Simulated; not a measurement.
# The cost of calculations on C3H5NO3Si

C3H5NO3Si (SMILES O[SiH2]Oc1cocn1) has 13 atoms, and is taken here as neutral and with spin multiplicity 1. A run at the CCSD(T)/def2-SVP level (141 basis functions) finished in 43 s, on 2 threads of an Intel Xeon at 2.7 GHz.

Neighbour distances include: Si–O 1.66 to 1.73 Å, C–O 1.34 to 1.38 Å, C–N 1.31 to 1.39 Å, C–C 1.38 Å. Single points, run with an electronic-structure code. Hardware for each run: 2 threads of an Intel Xeon at 2.7 GHz.
- MP2 (def2-TZVPP, 329 functions; 12 frozen orbitals): 16 s; energy −686.21416 hartree, correlation energy −1.49299 hartree
- CCSD(T) (def2-SVP, 141 functions; 12 frozen orbitals): 43 s; energy −685.41383 hartree, correlation energy −1.27412 hartree

No cost ratio is given, since the runs differ in settings.

Another geometry was used too. Neighbour distances include: Si–O 1.62 to 1.65 Å, C–O 1.32 to 1.36 Å, C–N 1.29 to 1.37 Å, C–C 1.37 Å. Single point, computed with an electronic-structure code. Settings: def2-SVP (141 functions); no search from other starts. r²SCAN-D4 took 3.3 s on 2 threads of an Intel Xeon at 2.7 GHz. Result: energy −686.67468 hartree.

The CCSD(T)/def2-SVP run was launched with `dft run input.yaml --threads 2 --pin off --max-ram 5220MiB --events-out events.jsonl --progress --plain --runs-dir runs`.

Times are wall-clock times, each measured once on a shared host, where other jobs can slow it. The times of the program are those of a development build of December 2026. Unless noted, its times include a search for a lower state from other starts. The results hold for the settings shown, and need not be converged.
